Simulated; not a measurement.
# What HF and r²SCAN cost for InGeSiH2

InGeSiH2 has 5 atoms, and is taken here with a charge of +1 and with spin multiplicity 1. A run at the r²SCAN-D4/def2-SVP level (86 basis functions) needed 5.4 s, on 1 thread of an Arm Neoverse N1. Every run below took under ten seconds.

Neighbour distances: In–Si 3.05 Å, Ge–Si 2.40 Å. No bond of normal length joins InGeSi, H and H, which come within 1.89 Å. Single points, computed with an electronic-structure code. Each one ran with 1 thread of an Arm Neoverse N1.
- r²SCAN-D4 (def2-SVP, 86 functions; no search from other starts; core potential): 5.4 s; energy −2557.20148 hartree, HOMO–LUMO gap 1.53 eV
- HF (STO-3G, 56 functions): 2.3 s; energy −8021.05653 hartree

No cost ratio is given, since the runs differ in settings.

The r²SCAN-D4/def2-SVP run was launched with `dft run input.yaml --threads 1 --pin off --max-ram 2610MiB --events-out events.jsonl --progress --plain --runs-dir runs`.

Each time is the wall time of a single run on a host shared with other jobs, which makes it rough. The program was a development build of December 2026, and later builds may differ in speed. Unless noted, its times include a search for a lower state from other starts. The results hold for the settings shown, and need not be converged.
